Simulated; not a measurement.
# What HF and r²SCAN cost for AlSi2NH

AlSi2NH (SMILES [N]1=[Si]2[Si][AlH-]12) has 5 atoms, and is taken here with a charge of −1 and with spin multiplicity 3, which need not be its ground state. A run at the r²SCAN-D4/def2-SVPD level (100 basis functions) finished in 5.7 s, on 1 thread of an Intel Xeon at 2.7 GHz.

Neighbour distances include: Si–Si 2.36 Å, Al–Si 2.37 to 2.66 Å, Si–N 1.67 Å, Al–N 1.81 Å. Single points, computed with an electronic-structure code. Settings: unrestricted. Each run used 1 thread of an Intel Xeon at 2.7 GHz.
- r²SCAN-D4 (def2-SVPD, 100 functions; no search from other starts): 5.7 s; energy −876.36074 hartree
- HF (STO-3G, 33 functions): 1.6 s; energy −864.23082 hartree

No ratio is drawn from the two times, since the runs differ in settings. ⟨S²⟩ of the unrestricted determinant reaches 2.43, against 2.00 for a pure spin state.

The r²SCAN-D4/def2-SVPD run was launched with `dft run input.yaml --threads 1 --pin off --max-ram 2610MiB --events-out events.jsonl --progress --plain --runs-dir runs`.

Times are wall-clock times, each measured once on a host shared with other jobs, which makes it rough. The times of the program are those of a development build of December 2026. Unless noted, its times include a search for a lower state from other starts. Results belong to these settings; their convergence is not shown here.
